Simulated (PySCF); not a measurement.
# C4H4F2O: results and run times by method

C4H4F2O (SMILES COC1=C(F)C1F) has 11 atoms, and is taken here as neutral and with spin multiplicity 1. An NMR calculation at the PBE0/pcSseg-1 level (139 basis functions) took 12 s in PySCF, on 1 thread of an Arm Neoverse V1.

Neighbour distances: C–F 1.31 to 1.38 Å, C–O 1.31 to 1.42 Å, C–C 1.30 to 1.49 Å, C–H 1.10 Å. NMR calculations, computed with PySCF 2.14.0 (with in-house routines). Settings: pcSseg-1 (139 functions); density fitting. Each one ran with 1 thread of an Arm Neoverse V1.

| Method | Mean C shielding (ppm) | Mean H shielding (ppm) | HOMO–LUMO gap (eV) | Wall time |
| --- | --- | --- | --- | --- |
| KT2 | 94.3 | 26.98 | 5.96 | 17 s |
| KT3 | 95.4 | 27.16 | 6.00 | 16 s |
| CAM-B3LYP | 90.3 | 27.18 | 10.52 | 13 s |
| PBE0 | 94.1 | 27.14 | 8.18 | 12 s |
| mPW1PW91 | 93.2 | 27.20 | 8.20 | 9.7 s |

At the same numerical settings on the same kind of machine, PBE0 took about 0.72 times as long as KT2. A ratio under one can come from fewer iterations or a quieter host.

Times are wall-clock times, each measured once on a shared host, where other jobs can slow it. The results hold for the settings shown, and need not be converged.
